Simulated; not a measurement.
# WHOCl4F at 2 levels of theory: results, times and hardware

WHOCl4F has 8 atoms, and is taken here with a charge of +1 and with spin multiplicity 2. A run at the PBE0/def2-SVPD level (197 basis functions) finished in 40 s, on 2 threads of an Arm Neoverse V2.

Neighbour distances: W–Cl 2.31 Å, W–F 1.86 Å, W–O 1.82 Å, O–H 0.96 Å. Single point, run with an electronic-structure code. Settings: def2-SVPD (197 functions); unrestricted; core potential. PBE0 took 40 s on 2 threads of an Arm Neoverse V2. Result: energy −2081.93022 hartree.

Another geometry was used too. Neighbour distances: W–Cl 2.27 to 2.30 Å, W–F 1.87 Å, W–O 1.86 Å, O–H 0.96 Å. Single point, run with an electronic-structure code. Settings: def2-TZVPD (316 functions); unrestricted; density fitting; core potential. r²SCANh took 5.1 min on 4 threads of an Intel Xeon Platinum 8488C (Sapphire Rapids). Result: energy −2083.37351 hartree.

The PBE0/def2-SVPD run was launched with `dft run input.yaml --threads 2 --pin off --max-ram 6090MiB --events-out events.jsonl --progress --plain --runs-dir runs`.

Each time is the wall time of a single run on a host shared with other jobs, which makes it rough. The program was a development build of December 2026, and later builds may differ in speed. Unless noted, its times include a search for a lower state from other starts. The results hold for the settings shown, and need not be converged.
